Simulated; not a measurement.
# What LDA and CCSD(T) cost for C5H7AlCl2O2

C5H7AlCl2O2 (SMILES CC1=CC(C)=[O+][Al-]([Cl])([Cl])[O]1) has 17 atoms, and is taken here as neutral and with spin multiplicity 1. A run at the CCSD(T)/def2-TZVPP level (441 basis functions) needed 36 s, on one NVIDIA H100 GPU and 4 threads of an AMD EPYC 7R13 (Zen 3). Every run below took under a minute.

Neighbour distances include: Al–Cl 2.10 Å, Al–O 1.80 Å, C–O 1.28 Å, C–C 1.39 to 1.49 Å. Single points, computed with an electronic-structure code. Hardware for each run: one NVIDIA H100 GPU and 4 threads of an AMD EPYC 7R13 (Zen 3).

| Method | Basis | Energy (hartree) | Correlation energy (hartree) | HOMO–LUMO gap (eV) | Dipole (D) | Wall time | Notes |
| --- | --- | --- | --- | --- | --- | --- | --- |
| LDA | def2-TZVPP (441 functions) | −1501.58062 | – | 3.36 | – | 3.4 s |  |
| revPBE-D4 | def2-TZVPP (441 functions) | −1508.18017 | – | 3.43 | – | 3.6 s |  |
| B97M-V | def2-TZVPP (441 functions) | −1508.14293 | – | 3.93 | – | 3.8 s |  |
| r²SCAN-D4 | def2-TZVPP (441 functions) | −1508.20510 | – | 3.81 | 7.14 | 3.9 s | also forces |
| CAM-B3LYP-D4 | def2-TZVPP (441 functions) | −1508.36259 | – | 7.80 | – | 3.3 s |  |
| HSE06-D4 | def2-TZVPP (441 functions) | −1507.63009 | – | 4.66 | – | 4.2 s |  |
| PBE0-D4 | def2-TZVPP (441 functions) | −1507.67030 | – | 5.43 | – | 2.8 s |  |
| B2PLYP | def2-TZVPP (441 functions) | −1507.82129 | – | – | – | 4.7 s | 22 frozen orbitals |
| MP2 | def2-QZVPP (819 functions) | −1506.40657 | −1.84286 | – | – | 8.0 s | 22 frozen orbitals |
| RPA@PBE | def2-TZVPP (441 functions) | −1507.13713 | −2.73746 | – | – | 7.0 s | 22 frozen orbitals |
| CCSD(T) | def2-TZVPP (441 functions) | −1506.36771 | −1.85234 | – | – | 36 s | 22 frozen orbitals |

No ratio to LDA/def2-TZVPP is drawn for the higher levels, because of different settings or a GPU on a shared host.

The CCSD(T)/def2-TZVPP run was launched with `dft run in.yaml --threads 4 --pin off --events-out ev --progress --plain --max-ram 66560MiB --backend cuda --devices 0, --max-vram 37GiB`.

Each time is the wall time of a single run on a host shared with other jobs, which makes it rough. Other jobs may have used the GPU too. The program was a development build of December 2026, and later builds may differ in speed. Unless noted, its times include a search for a lower state from other starts. The results hold for the settings shown, and need not be converged.
